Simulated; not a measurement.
# How long does HSE06 take for Al48BN47?

The system is a supercell of composition Al48BN47 with a charge of −1 per cell. A run at the HSE06 level (96 atoms, 1×1×1 shifted k mesh) needed 5.5 min, on 8 threads of an Intel Xeon Platinum 8488C (Sapphire Rapids), building on an earlier run.

Cell: 96 atoms, edges of 10.842, 10.842 and 10.035 Å, angles of 90°, 90° and 120°, 10.64 Å³ per atom. Single points with forces, computed with an electronic-structure code. Settings: a 1×1×1 shifted k mesh; spin-polarised; total moment held. Hardware for each run: 8 threads of an Intel Xeon Platinum 8488C (Sapphire Rapids).

| Method | Basis | Gap (eV) | Largest force (eV/Å) | Net moment (μB) | Wall time | Notes |
| --- | --- | --- | --- | --- | --- | --- |
| PBE | PAW (an earlier set), 420 eV | 0.68 | 0.009 | 1.00 | 15 s | started from an earlier run |
| r²SCAN | PAW (an earlier set), 500 eV | 1.21 | 0.060 | 1.00 | 54 s |  |
| HSE06 | PAW (an earlier set), 420 eV | 1.77 | 0.134 | 1.00 | 5.5 min | started from an earlier run; also populations, field gradients and analysis of states |

No ratio to PBE is drawn for r²SCAN or HSE06, since the runs differ in settings. From PBE to HSE06 the gap goes from 0.68 to 1.77 eV.

The HSE06 run was launched with `dft run input.yaml --threads 8 --pin off --max-ram 19783MiB --backend cpu --events-out ev --progress --plain --runs-dir out`.

Times are wall-clock times, each measured once on a shared host, where other jobs can slow it. The times of the program are those of a development build of December 2026. With spin, its times can include a search for a lower state. Gaps lie between the cell's highest filled and lowest empty level on the k mesh. Results belong to these settings; their convergence is not shown here.
